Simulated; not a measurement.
Timings for C2HSi: PBE, CCSD(T) and more

C2HSi has 4 atoms, and is taken here as neutral and with spin multiplicity 2. A run at the CCSD(T)/def2-QZVPP level (214 basis functions) needed 74 s, on 4 threads of an Arm Neoverse N1.

Neighbour distances: Si–C 1.84 to 1.88 Å, C–C 1.30 Å, C–H 1.08 Å. Single points, computed with an electronic-structure code.

Method          Basis                       Energy (hartree)  Correlation energy (hartree)  Dipole (D)  Wall time  Hardware                                            Notes
BLYP            cc-pVDZ (51 functions)      −366.12744        –                             –           1.2 s      1 thread, Arm Neoverse V1                           unrestricted
PBE             cc-pVDZ (51 functions)      −365.90678        –                             –           1.2 s      1 thread, Arm Neoverse V1                           unrestricted
r²SCAN          cc-pVDZ (51 functions)      −366.07936        –                             1.58        3.9 s      1 thread, Arm Neoverse V1                           unrestricted; also forces
HF              cc-pVDZ (51 functions)      −365.11473        –                             –           0.93 s     1 thread, Arm Neoverse V1                           unrestricted
B3LYP           cc-pVDZ (51 functions)      −366.17133        –                             –           1.8 s      1 thread, Arm Neoverse V1                           unrestricted
PBE0            cc-pVDZ (51 functions)      −365.93670        –                             1.59        2.1 s      1 thread, Arm Neoverse V1                           unrestricted; also forces
ωB97M-V         cc-pVDZ (51 functions)      −366.11105        –                             1.64        8.5 s      1 thread, Arm Neoverse V1                           unrestricted; also forces
B2PLYP          cc-pVDZ (51 functions)      −365.94661        –                             –           2.2 s      1 thread, Arm Neoverse V1                           7 frozen orbitals; unrestricted
MP2             cc-pVDZ (51 functions)      −365.42259        −0.30786                      –           0.36 s     1 thread, Arm Neoverse V1                           7 frozen orbitals; unrestricted; no search from other starts
RPA@PBE         cc-pVDZ (51 functions)      −365.61014        −0.51886                      –           2.1 s      1 thread, Arm Neoverse V1                           7 frozen orbitals; unrestricted
SC-NEVPT2(9,9)  cc-pVDZ (51 functions)      −365.42786        –                             –           9.0 s      1 thread, Arm Neoverse V1                           frozen core; restricted open-shell
CCSD(T)         cc-pVDZ (51 functions)      −365.46718        −0.35246                      –           8.5 s      1 thread, Arm Neoverse V1                           7 frozen orbitals; unrestricted; also forces
CCSD(T)         def2-TZVPP (118 functions)  −365.56579        −0.42031                      –           4.8 s      1 × NVIDIA H100 + 2 threads, AMD EPYC 7R13 (Zen 3)  7 frozen orbitals; unrestricted
CCSD(T)         def2-QZVPP (214 functions)  −365.59907        −0.44210                      –           74 s       4 threads, Arm Neoverse N1                          7 frozen orbitals; unrestricted
CCSDT(Q)        cc-pVDZ (51 functions)      −365.46968        −0.35495                      –           59 s       1 thread, Arm Neoverse V1                           7 frozen orbitals; unrestricted

No ratio to PBE/cc-pVDZ is drawn for the higher levels, because of different hardware or settings or searches for a lower state. CCSDT(Q)/cc-pVDZ lies 2.50 millihartree below CCSD(T)/cc-pVDZ.

The CCSD(T)/def2-QZVPP run was launched with:
    dft run in.yaml --threads 4 --pin off --events-out ev --progress --plain --max-ram 9574MiB

Each time is the wall time of a single run on a host shared with other jobs, which makes it rough. Other jobs may have used the GPU too. The program was a development build of December 2026, and later builds may differ in speed. Unless noted, its times include a search for a lower state from other starts. Results belong to these settings; their convergence is not shown here.
